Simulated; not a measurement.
# How long does r²SCAN take for Ge2H3Br?

Ge2H3Br (SMILES [GeH][GeH2][Br]) has 6 atoms, and is taken here as neutral and with spin multiplicity 1. A run at the r²SCAN-D4/def2-SVP level (111 basis functions) finished in 2.4 s, on 2 threads of an Intel Xeon Platinum 8259CL (Cascade Lake). Every run below took under ten seconds.

Neighbour distances: Ge–Br 2.33 Å, Ge–Ge 2.51 Å, Ge–H 1.54 to 1.62 Å. Single points, computed with an electronic-structure code. Each run used 2 threads of an Intel Xeon Platinum 8259CL (Cascade Lake).
- r²SCAN-D4 (def2-SVP, 111 functions; no search from other starts): 2.4 s; energy −6729.10934 hartree, HOMO–LUMO gap 1.79 eV
- HF (STO-3G, 57 functions): 0.79 s; energy −6649.91877 hartree

No cost ratio is given, since the runs differ in settings.

The r²SCAN-D4/def2-SVP run was launched with `dft run input.yaml --threads 2 --pin off --max-ram 4350MiB --events-out events.jsonl --progress --plain --runs-dir runs`.

Times are wall-clock times, each measured once on a host shared with other jobs, which makes it rough. The program was a development build of December 2026, and later builds may differ in speed. Unless noted, its times include a search for a lower state from other starts. Results belong to these settings; their convergence is not shown here.
